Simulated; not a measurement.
# The cost of calculations on AlGe24PH30

AlGe24PH30 has 56 atoms, and is taken here with a charge of −1 and with spin multiplicity 2. A run at the PBE0-D4/def2-SVP level (954 basis functions) needed 33 s, on one NVIDIA H100 GPU and 11 threads of an AMD EPYC 7R13 (Zen 3). Every run below took under a minute.

Neighbour distances include: Ge–Ge 2.45 to 2.46 Å, Ge–P 2.36 to 2.39 Å, Al–Ge 2.48 to 2.50 Å, Ge–H 1.56 to 1.57 Å. Single points, run with an electronic-structure code. Settings: def2-SVP (954 functions); unrestricted; no search from other starts; density fitting. Each one ran with one NVIDIA H100 GPU and 11 threads of an AMD EPYC 7R13 (Zen 3).
- PBE-D4 (started from an earlier run): 11 s; energy −50436.46237 hartree
- PBE0-D4: 33 s; energy −50437.85455 hartree
- r²SCANh-D4 (started from an earlier run): 38 s; energy −50443.93876 hartree

No ratio to PBE-D4 is drawn for PBE0-D4 or r²SCANh-D4, because of different settings or a start from an earlier run. The highest filled level lies above zero in at least one run, where the extra charge is then held only by the finite basis.

The PBE0-D4 run was launched with `dft run in.yaml --threads 11 --pin off --events-out ev --progress --plain --max-ram 110592MiB --backend cuda --devices 0, --max-vram 75GiB`.

Times are wall-clock times, each measured once on a shared host, where other jobs can slow it. The times of the program are those of a development build of December 2026. Results belong to these settings; their convergence is not shown here.
